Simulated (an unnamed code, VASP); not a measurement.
# Timings for RbVF3: PBE and r²SCAN

The system is a periodic cell of composition RbVF3. A relaxation of cell and atoms at the r²SCAN level (5 atoms, 5×4×5 shifted k mesh) took 2.0 h in VASP, with 1 MPI rank on an Intel Xeon (Emerald Rapids).

Starting cell: 5 atoms, space group P1, edges of 4.052, 4.177 and 4.096 Å, angles of 90.9°, 91.5° and 90°, 13.86 Å³ per atom. Relaxation of cell and atoms, computed with VASP 6.6.1. Further output: populations. Settings: plane waves to 660 eV with PAW (F, Rb_sv, V_sv); a 5×4×5 shifted k mesh; spin-polarised. r²SCAN took 2.0 h with 1 MPI rank on an Intel Xeon (Emerald Rapids). Result: relaxed volume 14.60 Å³/atom, gap 2.02 eV, net moment 3.00 μB.

The time of r²SCAN includes a first relaxation with PBE, which took 20 min.

Starting cell: 5 atoms, space group P1, edges of 4.213, 4.083 and 4.147 Å, angles of 91.6°, 89.6° and 90.6°, 14.26 Å³ per atom. Relaxation of cell and atoms, run with the unnamed code. Further output: DOS, populations and fields on a grid. Settings: plane waves to 420 eV with PAW; a 4×5×4 k mesh; spin-polarised; started from an earlier run. PBE result: relaxed volume 15.18 Å³/atom, gap 0.82 eV, net moment 3.00 μB.

Each step of the r²SCAN run was launched with `mpirun -np 1 vasp_std > vasp.out`.

Each time is the wall time of a single run on a shared host, where other jobs can slow it. Gaps are read on the k mesh, which can miss the band edges. Results belong to these settings; their convergence is not shown here.
